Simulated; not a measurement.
# Timings for SiH4OF2: HF and B3LYP

SiH4OF2 has 8 atoms, and is taken here as neutral and with spin multiplicity 1. A geometry optimisation at the B3LYP/def2-SVP level (80 basis functions) took 63 s, on 1 thread of an Arm Neoverse V1.

Neighbour distances at the start: Si–F 1.61 to 1.62 Å, Si–H 1.47 to 1.48 Å, O–H 0.97 to 0.98 Å. No bond of normal length joins SiH2F2 and H2O, which come within 1.87 Å. Geometry optimisation, computed with an electronic-structure code. Settings: def2-SVP (80 functions). B3LYP took 63 s on 1 thread of an Arm Neoverse V1. Result: energy −566.63007 hartree, dipole 0.66 D.

Neighbour distances at the start: Si–F 1.59 to 1.60 Å, Si–H 1.46 Å, O–H 0.95 to 0.97 Å. No bond of normal length joins SiH2F2 and H2O, which come within 1.87 Å. Geometry optimisation, computed with an electronic-structure code. Settings: def2-SVP (80 functions). HF took 36 s on 1 thread of an AMD EPYC 7R43 (Zen 3). Result: energy −564.80913 hartree, dipole 3.35 D.

The B3LYP run was launched with `dft run input.yaml --threads 1 --pin off --max-ram 2048MiB --backend cpu --events-out ev --progress --plain --runs-dir out`.

Each time is the wall time of a single run on a host shared with other jobs, which makes it rough. The times of the program are those of a development build of December 2026. Unless noted, its times include a search for a lower state from other starts. Results belong to these settings; their convergence is not shown here.
